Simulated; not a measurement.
# Timings for Si6H10O: PBE and PBE0

Si6H10O has 17 atoms, and is taken here as neutral and with spin multiplicity 3, which need not be its ground state. A run at the PBE0-D4/def2-TZVP level (313 basis functions) took 25 s, on 4 threads of an Arm Neoverse V1. Every run below took under a minute.

Neighbour distances: Si–Si 2.36 to 2.37 Å, Si–O 1.56 Å, Si–H 1.50 to 1.51 Å. Single points, computed with an electronic-structure code. Settings: def2-TZVP (313 functions); unrestricted; no search from other starts. Hardware for each run: 4 threads of an Arm Neoverse V1.
- PBE-D4 (started from an earlier run): 11 s; energy −1817.26006 hartree
- PBE0-D4: 25 s; energy −1817.42012 hartree

No ratio is drawn from the two times, since the runs differ in settings.

The PBE0-D4 run was launched with `dft run in.yaml --threads 4 --pin off --events-out ev --progress --plain --max-ram 4787MiB`.

Times are wall-clock times, each measured once on a shared host, where other jobs can slow it. The times of the program are those of a development build of December 2026. The results hold for the settings shown, and need not be converged.
